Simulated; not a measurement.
# Timings for AlSbPH5O2: ωB97X-V and CCSD

AlSbPH5O2 has 10 atoms, and is taken here with a charge of +1 and with spin multiplicity 2. A run at the CCSD/def2-SVP level (115 basis functions) took 45 s, on 4 threads of an Arm Neoverse V1. Every run below took under five minutes.

Neighbour distances include: Al–Sb 2.68 Å, Sb–O 1.98 Å, Al–P 2.33 Å, Al–O 1.70 Å. Single points, computed with an electronic-structure code. Settings: unrestricted. Hardware for each run: 4 threads of an Arm Neoverse V1.

| Method | Basis | Energy (hartree) | Correlation energy (hartree) | Wall time | Notes |
| --- | --- | --- | --- | --- | --- |
| ωB97X-V | ANO-RCC-VTZP (266 functions) | −7218.62420 | – | 79 s | also forces |
| CCSD | def2-SVP (115 functions) | −974.70937 | −0.68931 | 45 s | 21 frozen orbitals; core potential |

No ratio is drawn from the two times, since the runs differ in settings.

The CCSD/def2-SVP run was launched with `dft run in.yaml --threads 4 --pin off --events-out ev --progress --plain --max-ram 10444MiB`.

Each time is the wall time of a single run on a host shared with other jobs, which makes it rough. The times of the program are those of a development build of December 2026. Unless noted, its times include a search for a lower state from other starts. The results hold for the settings shown, and need not be converged.
